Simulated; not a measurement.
How long does CCSD(T) take for C3H8FN?

C3H8FN (SMILES CCC(N)F) has 13 atoms, and is taken here as neutral and with spin multiplicity 1. A run at the CCSD(T)/def2-TZVPP level (267 basis functions) took 3.7 min, on 4 threads of an Arm Neoverse V2. Every run below took under five minutes.

Neighbour distances include: C–F 1.42 Å, C–N 1.41 Å, C–C 1.51 to 1.52 Å, N–H 1.01 Å. Single points, run with an electronic-structure code. Hardware for each run: 4 threads of an Arm Neoverse V2.

Method     Basis                       Energy (hartree)  Correlation energy (hartree)  HOMO–LUMO gap (eV)  Dipole (D)  Wall time  Notes
PBE-D4     def2-TZVPP (267 functions)  −273.53172        –                             6.68                0.96        2.3 s      also forces
r²SCAN-D4  def2-TZVPP (267 functions)  −273.70844        –                             7.85                0.98        4.6 s      also forces
B3LYP-D4   def2-TZVPP (267 functions)  −273.87437        –                             8.45                1.00        4.1 s      also forces
PBE0-D4    def2-TZVPP (267 functions)  −273.55520        –                             9.08                –           2.6 s
ωB97X-V    def2-TZVPP (267 functions)  −273.77094        –                             13.46               –           7.0 s
B2PLYP     def2-TZVPP (267 functions)  −273.64206        –                             –                   –           5.5 s      5 frozen orbitals
MP2        def2-QZVPP (525 functions)  −273.34500        −1.06126                      –                   –           29 s       5 frozen orbitals
CCSD(T)    def2-TZVPP (267 functions)  −273.33657        −1.06539                      –                   –           3.7 min    5 frozen orbitals

On like hardware and at like settings, r²SCAN-D4/def2-TZVPP took about 2.0 times as long as PBE-D4/def2-TZVPP, and B3LYP-D4/def2-TZVPP about 1.8 times. No ratio to PBE-D4/def2-TZVPP is drawn for the other higher levels, since the runs differ in settings.

The CCSD(T)/def2-TZVPP run was launched with:
    dft run in.yaml --threads 4 --pin off --events-out ev --progress --plain --max-ram 10444MiB

Each time is the wall time of a single run on a host shared with other jobs, which makes it rough. The program was a development build of December 2026, and later builds may differ in speed. Unless noted, its times include a search for a lower state from other starts. Results belong to these settings; their convergence is not shown here.
